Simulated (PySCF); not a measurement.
# LaHSO at 4 levels of theory: results, times and hardware

LaHSO has 4 atoms, and is taken here as neutral and with spin multiplicity 1. A run at the B3LYP level (69 basis functions) took 1.8 s in PySCF, on 2 threads of an Arm Neoverse V2, building on an earlier run. Every run below took under ten seconds.

Neighbour distances: La–S 2.47 Å, La–O 2.18 Å, La–H 2.97 Å, O–H 0.97 Å. Single points with forces, run with PySCF 2.14.0. Settings: La def2-SVP with ECP46, S def2-SVP, O def2-SVP, H def2-SVP (69 functions); density fitting; started from an earlier run. Each one ran with 2 threads of an Arm Neoverse V2.
- BP86: 2.0 s; energy −505.62690 hartree, HOMO–LUMO gap 2.06 eV, dipole 6.84 D
- M06-L: 2.8 s; energy −505.50183 hartree, HOMO–LUMO gap 2.73 eV, dipole 7.71 D
- HF: 0.90 s; energy −504.03036 hartree, HOMO–LUMO gap 7.08 eV, dipole 9.40 D
- B3LYP: 1.8 s; energy −505.54017 hartree, HOMO–LUMO gap 2.95 eV, dipole 7.35 D

No ratio to BP86 is drawn for M06-L or B3LYP, because of a start from an earlier run.

The B3LYP run was launched with `OMP_NUM_THREADS=2 python run.py`.

Times are wall-clock times, each measured once on a host shared with other jobs, which makes it rough. Results belong to these settings; their convergence is not shown here.
